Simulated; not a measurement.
# Timings for CH3F3InN: r²SCAN, CCSD(T) and more

CH3F3InN (SMILES C=[NH+][In-]([F])([F])[F]) has 9 atoms, and is taken here as neutral and with spin multiplicity 1. A run at the CCSD(T)/def2-SVP level (111 basis functions) finished in 30 s, on 2 threads of an Arm Neoverse V1.

Neighbour distances include: In–F 1.95 to 1.98 Å, In–N 2.27 Å, C–N 1.27 Å, N–H 1.02 Å. Single points, computed with an electronic-structure code. Settings: core potential. Hardware for each run: 2 threads of an Arm Neoverse V1.
- PBE0 (def2-SVPD, 165 functions; also forces): 7.2 s; energy −583.73887 hartree, HOMO–LUMO gap 7.39 eV, dipole 7.02 D
- MP2 (def2-TZVPP, 247 functions; 9 frozen orbitals): 8.7 s; energy −583.26720 hartree, correlation energy −1.40332 hartree
- CCSD(T) (def2-SVP, 111 functions; 9 frozen orbitals): 30 s; energy −582.35728 hartree, correlation energy −0.99700 hartree

No ratio to PBE0/def2-SVPD is drawn for MP2/def2-TZVPP or CCSD(T)/def2-SVP, since the runs differ in settings.

Another geometry was used too. Neighbour distances include: In–F 1.96 Å, In–N 2.23 Å, C–N 1.25 Å, N–H 1.02 Å. Single point, computed with an electronic-structure code. Settings: def2-SVP (111 functions); no search from other starts; core potential. r²SCAN-D4 took 2.3 s on 2 threads of an Arm Neoverse V1. Result: energy −583.97693 hartree.

The CCSD(T)/def2-SVP run was launched with `dft run input.yaml --threads 2 --pin off --max-ram 4350MiB --events-out events.jsonl --progress --plain --runs-dir runs`.

Each time is the wall time of a single run on a shared host, where other jobs can slow it. The times of the program are those of a development build of December 2026. Unless noted, its times include a search for a lower state from other starts. Results belong to these settings; their convergence is not shown here.
